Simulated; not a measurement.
What LDA and CCSD(T) cost for C3H3ClO2Zn

C3H3ClO2Zn (SMILES [Cl][Zn-]1[O]C=CC=[O+]1) has 10 atoms, and is taken here as neutral and with spin multiplicity 1. A run at the CCSD(T)/def2-SVP level (134 basis functions) needed 23 s, on 4 threads of an Arm Neoverse V1.

Neighbour distances include: Zn–Cl 2.11 Å, Zn–O 1.94 Å, C–O 1.26 Å, C–C 1.39 Å. Single points, run with an electronic-structure code. Each one ran with 4 threads of an Arm Neoverse V1.

Method     Basis                       Energy (hartree)  Correlation energy (hartree)  HOMO–LUMO gap (eV)  Dipole (D)  Wall time  Notes
LDA        def2-TZVPP (303 functions)  −2499.88203       –                             3.29                –           2.8 s
revPBE-D4  def2-TZVPP (303 functions)  −2506.12266       –                             3.43                –           4.1 s
B97M-V     def2-TZVPP (303 functions)  −2505.86747       –                             3.92                –           18 s
r²SCAN-D4  def2-TZVPP (303 functions)  −2506.20494       –                             3.82                5.08        9.5 s      also forces
HSE06-D4   def2-TZVPP (303 functions)  −2505.66793       –                             4.70                –           7.5 s
LC-ωPBE    def2-TZVPP (303 functions)  −2505.84642       –                             10.19               –           4.9 s
PBE0-D4    def2-TZVPP (303 functions)  −2505.69043       –                             5.48                –           7.5 s
B2PLYP     def2-TZVPP (303 functions)  −2505.77788       –                             –                   –           12 s       19 frozen orbitals
MP2        def2-TZVPP (303 functions)  −2504.20935       −1.60598                      –                   –           8.5 s      19 frozen orbitals
RPA@PBE    def2-TZVPP (303 functions)  −2504.85391       −2.36568                      –                   –           11 s       19 frozen orbitals
CCSD(T)    def2-SVP (134 functions)    −2503.11308       −1.21994                      –                   –           23 s       19 frozen orbitals

With matching settings and hardware, B2PLYP/def2-TZVPP took about 4.2 times as long as LDA/def2-TZVPP, MP2/def2-TZVPP about 3.0 times and RPA@PBE/def2-TZVPP about 3.7 times. No ratio to LDA/def2-TZVPP is drawn for r²SCAN-D4/def2-TZVPP or CCSD(T)/def2-SVP, since the runs differ in settings.

The CCSD(T)/def2-SVP run was launched with:
    dft run in.yaml --threads 4 --pin off --events-out ev --progress --plain --max-ram 11315MiB

Each time is the wall time of a single run on a shared host, where other jobs can slow it. The times of the program are those of a development build of December 2026. Unless noted, its times include a search for a lower state from other starts. The results hold for the settings shown, and need not be converged.
